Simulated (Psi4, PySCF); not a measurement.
# CH2FNS: HF and PBE0

CH2FNS has 6 atoms, and is taken here with a charge of +1 and with spin multiplicity 2. A run at the PBE0-D3(BJ)/6-31G* level (68 basis functions) took 14 s in Psi4, on 1 thread of an AMD EPYC 7R43 (Zen 3).

Neighbour distances include: C–S 1.78 Å, C–F 1.33 Å, C–N 1.25 Å, S–H 1.34 Å. Single point, computed with Psi4 1.11. Settings: 6-31G* (68 functions); unrestricted; density fitting; Cartesian functions. PBE0-D3(BJ) took 14 s on 1 thread of an AMD EPYC 7R43 (Zen 3). Result: energy −591.33420 hartree.

Another geometry was used too. Neighbour distances include: C–S 1.76 Å, C–F 1.33 Å, C–N 1.24 Å, S–H 1.34 Å. Single point, computed with PySCF 2.14.0. Settings: def2-TZVPPD (199 functions); unrestricted HF. Result: energy −590.18252 hartree.

⟨S²⟩ of the unrestricted determinant reaches 0.96, against 0.75 for a pure spin state.

The PBE0-D3(BJ)/6-31G* run was launched with `psi4 calc.dat calc.out -n 1`.

Each time is the wall time of a single run on a host shared with other jobs, which makes it rough. The results hold for the settings shown, and need not be converged.
